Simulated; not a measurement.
# Ba4NbBr: results and run times by method

The system is a crystal of composition Ba4NbBr. A run at the r²SCAN level (6 atoms, 6×6×6 k mesh) needed 98 s, on 1 thread of an Intel Xeon Platinum 8259CL (Cascade Lake).

Starting cell: 6 atoms, space group P4mm, edges of 6.203, 6.203 and 6.761 Å, angles of 90°, 43.35 Å³ per atom. Relaxation of cell and atoms, computed with an electronic-structure code. Settings: plane waves to 420 eV with PAW; a 4×4×4 k mesh; no spin polarisation. PBE took 2.5 min on 1 thread of an Intel Xeon Platinum 8259CL (Cascade Lake). Result: relaxed volume 45.14 Å³/atom, no gap.

Another cell: 6 atoms, space group P4mm, edges of 6.397, 6.397 and 6.614 Å, angles of 90°, 45.11 Å³ per atom. Single point with forces and stress, run with an electronic-structure code. Settings: plane waves to 500 eV with PAW; a 6×6×6 k mesh; no spin polarisation. r²SCAN took 98 s on 1 thread of an Intel Xeon Platinum 8259CL (Cascade Lake). Result: no gap, pressure 0.0 GPa, largest force 0.295 eV/Å.

The r²SCAN run was launched with `dft run input.yaml --threads 1 --pin off --max-ram 2560MiB --backend cpu --events-out ev --progress --plain --runs-dir out`.

Each time is the wall time of a single run on a host shared with other jobs, which makes it rough. The times of the program are those of a development build of December 2026. The results hold for the settings shown, and need not be converged.
